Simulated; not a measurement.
# The cost of calculations on C4H10BN

C4H10BN has 16 atoms, and is taken here with a charge of −1 and with spin multiplicity 2. A run at the PBE0-DH/x2c-TZVPPall level (326 basis functions) needed 16 s, on 4 threads of an Arm Neoverse V1. Every run below took under a minute.

Neighbour distances include: C–N 1.40 to 1.46 Å, B–N 1.40 Å, C–C 1.33 to 1.52 Å, C–H 1.08 to 1.09 Å. Single points, run with an electronic-structure code. Hardware for each run: 4 threads of an Arm Neoverse V1.

| Method | Basis | Energy (hartree) | Wall time | Notes |
| --- | --- | --- | --- | --- |
| BHLYP | STO-3G (40 functions) | −234.79309 | 0.65 s | restricted open-shell; also forces |
| PBE0-DH | x2c-TZVPPall (326 functions) | −237.90548 | 16 s | 6 frozen orbitals; unrestricted; no search from other starts |

No cost ratio is given, since the runs differ in settings.

The PBE0-DH/x2c-TZVPPall run was launched with `dft run in.yaml --threads 4 --pin off --events-out ev --progress --plain --max-ram 11315MiB`.

Each time is the wall time of a single run on a host shared with other jobs, which makes it rough. The program was a development build of December 2026, and later builds may differ in speed. Unless noted, its times include a search for a lower state from other starts. Results belong to these settings; their convergence is not shown here.
